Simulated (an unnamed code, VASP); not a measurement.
# The cost of calculations on B2SnSe4

The system is a crystal of composition B2SnSe4. A relaxation of cell and atoms at the r²SCAN+rVV10 level (7 atoms, 6×6×6 k mesh) finished in 54 s in the unnamed code, on 4 threads of an Arm Neoverse V1.

Starting cell: 7 atoms, space group I422, edges of 5.841 Å, angles of 102.6°, 102.6° and 124.2°, 20.80 Å³ per atom. Relaxation of cell and atoms, run with the unnamed code. Settings: plane waves to 500 eV with PAW; a 6×6×6 k mesh; no spin polarisation. r²SCAN+rVV10 took 54 s on 4 threads of an Arm Neoverse V1. Result: relaxed volume 21.17 Å³/atom, gap 2.03 eV.

The cell is the same as at the start above. Single point with forces, stress and fields on a grid, run with VASP 6.6.1. Settings: plane waves to 500 eV with PAW (B, Se, Sn_d); a 4×4×4 k mesh; no spin polarisation; PBEsol. Result: gap 1.77 eV, pressure 0.2 GPa, largest force 0.051 eV/Å.

The r²SCAN+rVV10 run was launched with `dft run input.yaml --threads 4 --pin off --max-ram 4608MiB --backend cpu --events-out ev --progress --plain --runs-dir out`.

Each time is the wall time of a single run on a host shared with other jobs, which makes it rough. The unnamed code was a development build of December 2026, and later builds may differ in speed. Gaps are read on the k mesh, which can miss the band edges. Results belong to these settings; their convergence is not shown here.
